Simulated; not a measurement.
# Timings for BeAg3: PBE and r²SCAN

The system is a crystal of composition BeAg3. A run at the r²SCAN level (8 atoms, 6×6×8 k mesh) needed 30 s, on 1 thread of an AMD EPYC 7R43 (Zen 3). Every run below took under five minutes.

Starting cell: 8 atoms, space group P6_3/mmc, edges of 5.709, 5.709 and 4.477 Å, angles of 90°, 90° and 120°, 15.80 Å³ per atom. Relaxation of cell and atoms, computed with an electronic-structure code. Settings: plane waves to 420 eV with PAW; a 6×6×8 k mesh; no spin polarisation. PBE took 79 s on 1 thread of an AMD EPYC 7R43 (Zen 3). Result: relaxed volume 15.69 Å³/atom, no gap.

Another cell: 8 atoms, space group P6_3/mmc, edges of 5.629, 5.629 and 4.573 Å, angles of 90°, 90° and 120°, 15.69 Å³ per atom. Single point with forces and stress, run with an electronic-structure code. Settings: plane waves to 500 eV with PAW; a 6×6×8 k mesh; no spin polarisation. r²SCAN took 30 s on 1 thread of an AMD EPYC 7R43 (Zen 3). Result: no gap, pressure −2.6 GPa, largest force 0.020 eV/Å.

The r²SCAN run was launched with `dft run input.yaml --threads 1 --pin off --max-ram 2560MiB --backend cpu --events-out ev --progress --plain --runs-dir out`.

Each time is the wall time of a single run on a shared host, where other jobs can slow it. The program was a development build of December 2026, and later builds may differ in speed. Results belong to these settings; their convergence is not shown here.
